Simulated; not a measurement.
# BSiHClF2 at 2 levels of theory: results, times and hardware

BSiHClF2 (SMILES F[Si+](F)BCl) has 6 atoms, and is taken here with a charge of +1 and with spin multiplicity 1. A run at the r²SCAN-D4/def2-SVP level (83 basis functions) needed 1.1 s, on 1 thread of an Intel Xeon 6975P-C (Granite Rapids). Every run below took under ten seconds.

Neighbour distances: Si–F 1.57 Å, B–Cl 1.66 Å, B–Si 1.97 Å, B–H 1.18 Å. Single points, run with an electronic-structure code. Hardware for each run: 1 thread of an Intel Xeon 6975P-C (Granite Rapids).

| Method | Basis | Energy (hartree) | HOMO–LUMO gap (eV) | Wall time | Notes |
| --- | --- | --- | --- | --- | --- |
| r²SCAN-D4 | def2-SVP (83 functions) | −974.05161 | 3.01 | 1.1 s | no search from other starts |
| HF | STO-3G (34 functions) | −961.05062 | – | 0.22 s |  |

No ratio is drawn from the two times, since the runs differ in settings.

The r²SCAN-D4/def2-SVP run was launched with `dft run input.yaml --threads 1 --pin off --max-ram 2610MiB --events-out events.jsonl --progress --plain --runs-dir runs`.

Each time is the wall time of a single run on a host shared with other jobs, which makes it rough. The times of the program are those of a development build of December 2026. Unless noted, its times include a search for a lower state from other starts. The results hold for the settings shown, and need not be converged.
